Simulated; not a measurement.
How long does CCSD(T) take for CHBCl?

CHBCl (SMILES B=[C-]Cl) has 4 atoms, and is taken here with a charge of −1 and with spin multiplicity 1. A run at the CCSD(T)/def2-TZVPPD level (142 basis functions) needed 4.7 s, on 2 threads of an Arm Neoverse V2. Every run below took under ten seconds.

Neighbour distances: C–Cl 1.68 Å, B–C 1.32 Å, B–H 1.18 Å. Single points, computed with an electronic-structure code. Settings: def2-TZVPPD (142 functions). Each one ran with 2 threads of an Arm Neoverse V2.

Method     Energy (hartree)  Correlation energy (hartree)  HOMO–LUMO gap (eV)  Wall time  Notes
PBE-D4     −523.46087        –                             –                   1.1 s
r²SCAN-D4  −523.66158        –                             –                   2.3 s
B3LYP-D4   −523.76263        –                             –                   1.6 s
PBE0-D4    −523.49892        –                             3.71                1.3 s
ωB97M-V    −523.68439        –                             –                   4.6 s
CCSD(T)    −523.09058        −0.51555                      –                   4.7 s      7 frozen orbitals

With matching settings and hardware, r²SCAN-D4 took about 2.2 times as long as PBE-D4, ωB97M-V about 4.4 times and CCSD(T) about 4.5 times.

The CCSD(T) run was launched with:
    dft run in.yaml --threads 2 --pin off --events-out ev --progress --plain --max-ram 4352MiB

Times are wall-clock times, each measured once on a shared host, where other jobs can slow it. The program was a development build of December 2026, and later builds may differ in speed. Unless noted, its times include a search for a lower state from other starts. Results belong to these settings; their convergence is not shown here.
